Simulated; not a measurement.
# What PBE and CCSD(T) cost for H2SeSO2

H2SeSO2 (SMILES O=S=O.[SeH2]) has 6 atoms, and is taken here as neutral and with spin multiplicity 1. A run at the CCSD(T)/def2-TZVPPD level (222 basis functions) took 1.7 min, on 4 threads of an Arm Neoverse V2. Every run below took under five minutes.

Neighbour distances: S–O 1.43 Å, Se–H 1.47 Å. No bond of normal length joins SO2 and H2Se, which come within 3.27 Å. Single points, computed with an electronic-structure code. Hardware for each run: 4 threads of an Arm Neoverse V2.

| Method | Basis | Energy (hartree) | Correlation energy (hartree) | HOMO–LUMO gap (eV) | Wall time | Notes |
| --- | --- | --- | --- | --- | --- | --- |
| BLYP-D4 | def2-TZVPPD (222 functions) | −2951.50693 | – | – | 1.9 s |  |
| PBE-D4 | def2-TZVPPD (222 functions) | −2950.79931 | – | – | 1.6 s |  |
| B97M-V | def2-TZVPPD (222 functions) | −2950.87901 | – | – | 6.0 s |  |
| r²SCAN-D4 | def2-TZVPPD (222 functions) | −2951.36171 | – | – | 2.8 s |  |
| HF | STO-3G (39 functions) | −2915.29704 | – | – | 0.15 s |  |
| B3LYP-D4 | def2-TZVPPD (222 functions) | −2951.52692 | – | – | 2.5 s |  |
| HSE06-D4 | def2-TZVPPD (222 functions) | −2950.87577 | – | – | 2.4 s |  |
| PBE0-D4 | def2-TZVPPD (222 functions) | −2950.88642 | – | 4.72 | 2.6 s |  |
| B2PLYP | def2-TZVPPD (222 functions) | −2950.87302 | – | – | 4.4 s | 16 frozen orbitals |
| MP2 | def2-QZVPPD (375 functions) | −2949.68178 | −1.30649 | – | 12 s | 16 frozen orbitals |
| CCSD(T) | def2-TZVPPD (222 functions) | −2949.31229 | −1.00323 | – | 1.7 min | 16 frozen orbitals |

At the same numerical settings on the same kind of machine, PBE0-D4/def2-TZVPPD took about 1.7 times as long as PBE-D4/def2-TZVPPD, B2PLYP/def2-TZVPPD about 2.8 times and CCSD(T)/def2-TZVPPD about 66 times. No ratio to PBE-D4/def2-TZVPPD is drawn for MP2/def2-QZVPPD, since the runs differ in settings.

The CCSD(T)/def2-TZVPPD run was launched with `dft run in.yaml --threads 4 --pin off --events-out ev --progress --plain --max-ram 9574MiB`.

Times are wall-clock times, each measured once on a shared host, where other jobs can slow it. The times of the program are those of a development build of December 2026. Unless noted, its times include a search for a lower state from other starts. The results hold for the settings shown, and need not be converged.
